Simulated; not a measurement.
# What HF and r²SCAN cost for C2H5BLi

C2H5BLi has 9 atoms, and is taken here with a charge of −1 and with spin multiplicity 1. A run at the r²SCAN-D4/def2-SVPD level (112 basis functions) needed 0.92 s, on 2 threads of an Intel Xeon 6975P-C (Granite Rapids). Every run below took under ten seconds.

Neighbour distances include: B–C 1.41 Å, Li–C 2.27 to 2.28 Å, Li–B 2.23 Å, C–H 1.09 Å. No bond of normal length joins C2H3BLi, H and H, which come within 0.80 Å. Single points, run with an electronic-structure code. Each run used 2 threads of an Intel Xeon 6975P-C (Granite Rapids).

| Method | Basis | Energy (hartree) | Wall time | Notes |
| --- | --- | --- | --- | --- |
| r²SCAN-D4 | def2-SVPD (112 functions) | −111.25976 | 0.92 s | no search from other starts |
| HF | STO-3G (25 functions) | −109.08294 | 0.08 s |  |

No ratio is drawn from the two times, since the runs differ in settings.

The r²SCAN-D4/def2-SVPD run was launched with `dft run input.yaml --threads 2 --pin off --max-ram 4350MiB --events-out events.jsonl --progress --plain --runs-dir runs`.

Each time is the wall time of a single run on a shared host, where other jobs can slow it. The times of the program are those of a development build of December 2026. Unless noted, its times include a search for a lower state from other starts. The results hold for the settings shown, and need not be converged.
